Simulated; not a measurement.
What PBEsol and r²SCAN cost for HfCSe

The system is a crystal of composition HfCSe. A relaxation of cell and atoms at the r²SCAN level (6 atoms, 6×6×4 k mesh) took 4.7 min, on 1 thread of an Arm Neoverse V1.

Starting cell: 6 atoms, space group P4/nmm, edges of 3.449, 3.449 and 7.768 Å, angles of 90°, 15.40 Å³ per atom. Relaxation of cell and atoms, run with an electronic-structure code. Settings: plane waves to 500 eV with PAW; a 6×6×4 k mesh; no spin polarisation. r²SCAN took 4.7 min on 1 thread of an Arm Neoverse V1. Result: relaxed volume 17.14 Å³/atom, gap 0.28 eV.

Starting cell: 6 atoms, space group P4/nmm, edges of 3.414, 3.414 and 7.669 Å, angles of 90°, 14.89 Å³ per atom. Relaxation of cell and atoms, run with an electronic-structure code. Settings: plane waves to 420 eV with PAW; a 6×6×4 k mesh; no spin polarisation. PBEsol took 2.3 min on 1 thread of an Arm Neoverse V2. Result: relaxed volume 16.19 Å³/atom, no gap.

The r²SCAN run was launched with:
    dft run input.yaml --threads 1 --pin off --max-ram 2560MiB --backend cpu --events-out ev --progress --plain --runs-dir out

Each time is the wall time of a single run on a shared host, where other jobs can slow it. The times of the program are those of a development build of December 2026. Gaps are read on the k mesh, which can miss the band edges. Results belong to these settings; their convergence is not shown here.
